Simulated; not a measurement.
# YPtBi: results and run times by method

The system is a crystal of composition YPtBi. A relaxation of cell and atoms at the r²SCAN level (3 atoms, 12×12×12 k mesh) took 2.1 min, on 1 thread of an Arm Neoverse V1.

Starting cell: 3 atoms, space group F-43m, edges of 4.743 Å, angles of 60°, 25.15 Å³ per atom. Relaxations of cell and atoms, computed with an electronic-structure code. Settings: a 12×12×12 k mesh; no spin polarisation. Hardware for each run: 1 thread of an Arm Neoverse V1.

| Method | Basis | Relaxed volume (Å³/atom) | Gap (eV) | Wall time |
| --- | --- | --- | --- | --- |
| PBE | PAW, 420 eV | 25.61 | none | 70 s |
| r²SCAN | PAW, 500 eV | 25.11 | none | 2.1 min |

No ratio is drawn from the two times, since the runs differ in settings.

The r²SCAN run was launched with `dft run input.yaml --threads 1 --pin off --max-ram 2560MiB --backend cpu --events-out ev --progress --plain --runs-dir out`.

Each time is the wall time of a single run on a host shared with other jobs, which makes it rough. The program was a development build of December 2026, and later builds may differ in speed. The results hold for the settings shown, and need not be converged.
